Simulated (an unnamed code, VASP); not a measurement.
# PtSnI6 at 2 levels of theory: results, times and hardware

The system is a crystal of composition PtSnI6. A relaxation of cell and atoms at the r²SCAN+rVV10 level (8 atoms, 6×6×2 k mesh) took 1.7 min in the unnamed code, on 4 threads of an Arm Neoverse V1.

Starting cell: 8 atoms, space group P4/mmm, edges of 4.371, 4.371 and 13.329 Å, angles of 90°, 31.84 Å³ per atom. Relaxation of cell and atoms, run with the unnamed code. Settings: plane waves to 500 eV with PAW; a 6×6×2 k mesh; no spin polarisation. r²SCAN+rVV10 took 1.7 min on 4 threads of an Arm Neoverse V1. Result: relaxed volume 33.07 Å³/atom, no gap.

The cell is the same as at the start above. Single point with forces and stress, run with VASP 6.6.1. Settings: plane waves to 500 eV with PAW (I, Pt, Sn_d); a 4×4×2 k mesh; no spin polarisation; PBEsol with 1 MPI rank on an Intel Xeon. Result: no gap, pressure 0.0 GPa.

The r²SCAN+rVV10 run was launched with `dft run input.yaml --threads 4 --pin off --max-ram 4608MiB --backend cpu --events-out ev --progress --plain --runs-dir out`.

Times are wall-clock times, each measured once on a shared host, where other jobs can slow it. The times of the unnamed code are those of a development build of December 2026. Results belong to these settings; their convergence is not shown here.
